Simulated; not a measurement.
# Si71AsN95 at 3 levels of theory: results, times and hardware

The system is a supercell of composition Si71AsN95 with a charge of −1 per cell. A run at the HSE06 level (167 atoms, 1×1×1 k mesh) finished in 4.9 min, on 8 threads of an AMD EPYC 9R45 (Zen 5), building on an earlier run. Every run below took under ten minutes.

Cell: 167 atoms, edges of 13.273, 13.273 and 11.705 Å, angles of 90°, 90° and 120°, 10.69 Å³ per atom. Single points with forces, computed with an electronic-structure code. Settings: spin-polarised; total moment held. Each one ran with 8 threads of an AMD EPYC 9R45 (Zen 5).

| Method | Basis | k mesh | Gap (eV) | Largest force (eV/Å) | Net moment (μB) | Wall time | Notes |
| --- | --- | --- | --- | --- | --- | --- | --- |
| PBE | PAW (an earlier set), 420 eV | 2×2×2 shifted | 0.63 | 0.056 | 1.00 | 2.1 min | started from an earlier run; also populations, field gradients and analysis of states |
| r²SCAN | PAW (an earlier set), 500 eV | 1×1×1 | 1.13 | 0.402 | 1.00 | 32 s |  |
| HSE06 | PAW (an earlier set), 420 eV | 1×1×1 | 1.54 | 0.680 | 1.00 | 4.9 min | started from an earlier run; also populations, field gradients and analysis of states |

No ratio to PBE is drawn for r²SCAN or HSE06, since the runs differ in settings.

The HSE06 run was launched with `dft run input.yaml --threads 8 --pin off --max-ram 19783MiB --backend cpu --events-out ev --progress --plain --runs-dir out`.

Each time is the wall time of a single run on a shared host, where other jobs can slow it. The program was a development build of December 2026, and later builds may differ in speed. With spin, its times can include a search for a lower state. Gaps lie between the cell's highest filled and lowest empty level on the k mesh. The results hold for the settings shown, and need not be converged.
